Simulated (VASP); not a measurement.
# The cost of calculations on LuRu2Ir3

The system is a crystal of composition LuRu2Ir3. A run at the HSE06 level (6 atoms, 2×2×4 k mesh) finished in 1.8 h in VASP, with 1 MPI rank on an AMD EPYC (Zen 5).

Cell: 6 atoms, space group P6/mmm, edges of 5.833, 5.833 and 3.276 Å, angles of 90°, 90° and 120°, 16.09 Å³ per atom. Single points with forces and stress, computed with VASP 6.6.1. Settings: no spin polarisation.

| Method | Basis | k mesh | Gap (eV) | Pressure (GPa) | Largest force (eV/Å) | Wall time | Hardware |
| --- | --- | --- | --- | --- | --- | --- | --- |
| PBE | PAW (Ir, Lu, Ru_pv), 600 eV | 7×7×10 | none | 48.4 | 0.005 | 6.3 min | 1 MPI rank, Intel Xeon (Emerald Rapids) |
| HSE06 | PAW (Ir, Lu, Ru_pv), 520 eV | 2×2×4 | none | 40.0 | 0.012 | 1.8 h | 1 MPI rank, AMD EPYC (Zen 5) |

No ratio is drawn from the two times, since the runs differ in hardware and settings. The time of HSE06 includes a first step with PBE, which took 44 s.

Each step of the HSE06 run was launched with `mpirun -np 1 vasp_std > vasp.out`.

Times are wall-clock times, each measured once on a shared host, where other jobs can slow it. The 2×2×4 mesh is coarse, and a denser one would cost more. Results belong to these settings; their convergence is not shown here.
